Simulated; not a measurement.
# CH6MgOSSi: results and run times by method

CH6MgOSSi (SMILES C[S][Mg][O][SiH3]) has 11 atoms, and is taken here as neutral and with spin multiplicity 1. A run at the RPA@PBE/def2-TZVPP level (262 basis functions) needed 9.0 s, on 2 threads of an AMD EPYC 7R13 (Zen 3). Every run below took under a minute.

Neighbour distances include: Mg–S 2.28 Å, C–S 1.83 Å, Si–O 1.61 Å, Mg–O 1.79 Å. Single points, computed with an electronic-structure code.

| Method | Basis | Energy (hartree) | Correlation energy (hartree) | HOMO–LUMO gap (eV) | Dipole (D) | Wall time | Hardware | Notes |
| --- | --- | --- | --- | --- | --- | --- | --- | --- |
| LDA | def2-TZVPP (262 functions) | −1000.46922 | – | 3.32 | – | 2.6 s | 2 threads, AMD EPYC 7R13 (Zen 3) |  |
| BLYP-D4 | def2-TZVPP (262 functions) | −1004.87433 | – | 3.31 | – | 3.7 s | 2 threads, AMD EPYC 7R13 (Zen 3) |  |
| B97M-V | def2-TZVPP (262 functions) | −1004.65503 | – | 3.73 | – | 14 s | 2 threads, AMD EPYC 7R13 (Zen 3) |  |
| r²SCAN-D4 | def2-TZVPP (262 functions) | −1004.75639 | – | 4.07 | 1.66 | 7.5 s | 2 threads, AMD EPYC 7R13 (Zen 3) | also forces |
| HSE06-D4 | def2-TZVPP (262 functions) | −1004.37480 | – | 4.54 | – | 7.5 s | 2 threads, AMD EPYC 7R13 (Zen 3) |  |
| PBE0-D4 | def2-TZVPP (262 functions) | −1004.40090 | – | 5.30 | – | 6.0 s | 2 threads, AMD EPYC 7R13 (Zen 3) |  |
| r²SCANh-D4 | def2-TZVPP (262 functions) | −1004.74519 | – | 4.72 | – | 9.0 s | 2 threads, AMD EPYC 7R13 (Zen 3) |  |
| PBE-QIDH | def2-TZVPP (262 functions) | −1004.17975 | – | – | – | 10 s | 2 threads, AMD EPYC 7R13 (Zen 3) | 13 frozen orbitals |
| MP2 | def2-QZVPP (497 functions) | −1003.55074 | −1.00961 | – | – | 17 s | 1 × NVIDIA H100 + 2 threads, AMD EPYC 7R13 (Zen 3) | 13 frozen orbitals |
| RPA@PBE | def2-TZVPP (262 functions) | −1003.95348 | −1.50780 | – | – | 9.0 s | 2 threads, AMD EPYC 7R13 (Zen 3) | 13 frozen orbitals |
| CCSD(T) | def2-SVP (112 functions) | −1002.71341 | −0.66258 | – | – | 11 s | 2 threads, AMD EPYC 7R13 (Zen 3) | 13 frozen orbitals |

With matching settings and hardware, PBE0-D4/def2-TZVPP took about 1.6 times as long as BLYP-D4/def2-TZVPP, PBE-QIDH/def2-TZVPP about 2.7 times and RPA@PBE/def2-TZVPP about 2.5 times. No ratio to BLYP-D4/def2-TZVPP is drawn for some of the others, because of different hardware or settings or possibly different loads on the hosts. A busy host probably lengthened the run of MP2/def2-QZVPP.

The RPA@PBE/def2-TZVPP run was launched with `dft run in.yaml --threads 2 --pin off --events-out ev --progress --plain --max-ram 32768MiB --backend cpu`.

Each time is the wall time of a single run on a shared host, where other jobs can slow it. Other jobs may have used the GPU too. The times of the program are those of a development build of December 2026. Unless noted, its times include a search for a lower state from other starts. The results hold for the settings shown, and need not be converged.
